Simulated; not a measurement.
# Timings for C4H4BrNOS: r²SCAN, CCSD(T) and more

C4H4BrNOS (SMILES COc1ncsc1Br) has 12 atoms, and is taken here as neutral and with spin multiplicity 1. A run at the CCSD(T)/def2-SVP level (154 basis functions) finished in 5.2 min, on 2 threads of an AMD EPYC (Zen 3). Every run below took under ten minutes.

Neighbour distances include: C–Br 1.85 Å, C–S 1.72 to 1.73 Å, C–O 1.33 to 1.41 Å, C–N 1.30 to 1.36 Å. Single points, run with an electronic-structure code. Each one ran with 2 threads of an AMD EPYC (Zen 3).
- MP2 (def2-TZVPP, 332 functions; 20 frozen orbitals): 94 s; energy −3254.66071 hartree, correlation energy −1.52236 hartree
- CCSD(T) (def2-SVP, 154 functions; 20 frozen orbitals): 5.2 min; energy −3253.66927 hartree, correlation energy −1.31546 hartree

No cost ratio is given, since the runs differ in settings.

Another geometry was used too. Neighbour distances include: C–Br 1.87 Å, C–S 1.72 to 1.73 Å, C–O 1.34 to 1.42 Å, C–N 1.29 to 1.35 Å. Single point, computed with an electronic-structure code. Settings: def2-SVP (154 functions); no search from other starts. r²SCAN-D4 took 12 s on 2 threads of an AMD EPYC (Zen 3). Result: energy −3256.29460 hartree, HOMO–LUMO gap 3.73 eV.

The CCSD(T)/def2-SVP run was launched with `dft run input.yaml --threads 2 --pin off --max-ram 5220MiB --events-out events.jsonl --progress --plain --runs-dir runs`.

Each time is the wall time of a single run on a shared host, where other jobs can slow it. The program was a development build of December 2026, and later builds may differ in speed. Unless noted, its times include a search for a lower state from other starts. Results belong to these settings; their convergence is not shown here.
